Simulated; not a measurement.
How long does PBE0 take for C5H3NO3?

C5H3NO3 (SMILES O=Cc1ncoc1C=O) has 12 atoms, and is taken here as neutral and with spin multiplicity 3, which need not be its ground state. A run at the PBE0/def2-SVPD level (213 basis functions) needed 4.7 min, on 2 threads of an Intel Xeon at 2.5 GHz (Skylake/Cascade Lake). Every run below took under five minutes.

Neighbour distances: C–O 1.21 to 1.36 Å, C–N 1.29 to 1.38 Å, C–C 1.38 to 1.48 Å, C–H 1.09 to 1.12 Å. Single point, run with an electronic-structure code. Settings: def2-SVPD (213 functions); unrestricted. PBE0 took 4.7 min on 2 threads of an Intel Xeon at 2.5 GHz (Skylake/Cascade Lake). Result: energy −471.77682 hartree.

Another geometry was used too. Neighbour distances: C–O 1.20 to 1.35 Å, C–N 1.29 to 1.36 Å, C–C 1.39 to 1.46 Å, C–H 1.07 to 1.10 Å. Single point, computed with an electronic-structure code. Settings: def2-SVP (141 functions); unrestricted; no search from other starts. r²SCAN-D4 took 15 s on 2 threads of an Intel Xeon at 2.5 GHz (Skylake/Cascade Lake). Result: energy −472.03263 hartree.

The PBE0/def2-SVPD run was launched with:
    dft run input.yaml --threads 2 --pin off --max-ram 5220MiB --events-out events.jsonl --progress --plain --runs-dir runs

Each time is the wall time of a single run on a shared host, where other jobs can slow it. The times of the program are those of a development build of December 2026. Unless noted, its times include a search for a lower state from other starts. The results hold for the settings shown, and need not be converged.
